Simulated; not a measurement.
# What HF and r²SCAN cost for C4H4F3NO

C4H4F3NO (SMILES O=CNCC(F)=C(F)F) has 13 atoms, and is taken here as neutral and with spin multiplicity 1. A run at the r²SCAN-D4/def2-SVP level (146 basis functions) needed 1.8 s, on 4 threads of an Arm Neoverse V1. Every run below took under ten seconds.

Neighbour distances include: C–F 1.32 to 1.35 Å, C–O 1.20 Å, C–N 1.35 to 1.45 Å, C–C 1.33 to 1.50 Å. Single points, run with an electronic-structure code. Each run used 4 threads of an Arm Neoverse V1.

| Method | Basis | Energy (hartree) | Wall time | Notes |
| --- | --- | --- | --- | --- |
| r²SCAN-D4 | def2-SVP (146 functions) | −583.57885 | 1.8 s | no search from other starts |
| HF | STO-3G (49 functions) | −573.57163 | 0.22 s |  |

No cost ratio is given, since the runs differ in settings.

The r²SCAN-D4/def2-SVP run was launched with `dft run input.yaml --threads 4 --pin off --max-ram 7830MiB --events-out events.jsonl --progress --plain --runs-dir runs`.

Times are wall-clock times, each measured once on a host shared with other jobs, which makes it rough. The program was a development build of December 2026, and later builds may differ in speed. Unless noted, its times include a search for a lower state from other starts. Results belong to these settings; their convergence is not shown here.
